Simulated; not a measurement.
How long does HSE06 take for Sr8Ti7MnO24?

The system is a supercell of composition Sr8Ti7MnO24 with a charge of +1 per cell. A run at the HSE06 level (40 atoms, 1×1×1 shifted k mesh) took 2.7 min, on 7 threads of an Arm Neoverse V2. Every run below took under five minutes.

Cell: 40 atoms, edges of 7.783 Å, angles of 90°, 11.79 Å³ per atom. Single points with forces, populations and analysis of states, run with an electronic-structure code. Settings: a 1×1×1 shifted k mesh; no spin polarisation; symmetry off. Each one ran with 7 threads of an Arm Neoverse V2.

Method  Basis        Gap (eV)  Largest force (eV/Å)  Wall time
r²SCAN  PAW, 500 eV  0.01      0.153                 24 s
HSE06   PAW, 420 eV  1.94      0.953                 2.7 min

No ratio is drawn from the two times, since the runs differ in settings.

The HSE06 run was launched with:
    dft run in.yaml --threads 7 --pin off --max-ram 13300MiB --runs-dir r --events-out ev --progress --plain

Each time is the wall time of a single run on a shared host, where other jobs can slow it. The times of the program are those of a development build of December 2026. Gaps lie between the cell's highest filled and lowest empty level on the k mesh. The 1×1×1 mesh is coarse, and a denser one would cost more. The results hold for the settings shown, and need not be converged.
